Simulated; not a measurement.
# Timings for SiH2S2: PBE, CCSD(T) and more

SiH2S2 has 5 atoms, and is taken here as neutral and with spin multiplicity 1. A run at the CCSD(T)/def2-TZVPP level (154 basis functions) took 15 s, on 2 threads of an Arm Neoverse V2. Every run below took under a minute.

Neighbour distances: S–S 1.95 Å, Si–S 2.10 Å, S–H 1.35 Å, Si–H 1.52 Å. Single points, computed with an electronic-structure code. Settings: def2-TZVPP (154 functions). Each run used 2 threads of an Arm Neoverse V2.

| Method | Energy (hartree) | Correlation energy (hartree) | HOMO–LUMO gap (eV) | Wall time | Notes |
| --- | --- | --- | --- | --- | --- |
| PBE-D4 | −1086.56912 | – | – | 1.4 s |  |
| r²SCAN-D4 | −1086.96522 | – | – | 3.0 s |  |
| B3LYP-D4 | −1087.10844 | – | – | 1.9 s |  |
| PBE0-D4 | −1086.64808 | – | 3.47 | 1.9 s |  |
| ωB97M-V | −1086.97324 | – | – | 6.0 s |  |
| CCSD(T) | −1085.64085 | −0.53489 | – | 15 s | 15 frozen orbitals |

At the same numerical settings on the same kind of machine, r²SCAN-D4 took about 2.0 times as long as PBE-D4, ωB97M-V about 4.1 times and CCSD(T) about 10 times.

The CCSD(T) run was launched with `dft run in.yaml --threads 2 --pin off --events-out ev --progress --plain --max-ram 4352MiB`.

Times are wall-clock times, each measured once on a shared host, where other jobs can slow it. The program was a development build of December 2026, and later builds may differ in speed. Unless noted, its times include a search for a lower state from other starts. The results hold for the settings shown, and need not be converged.
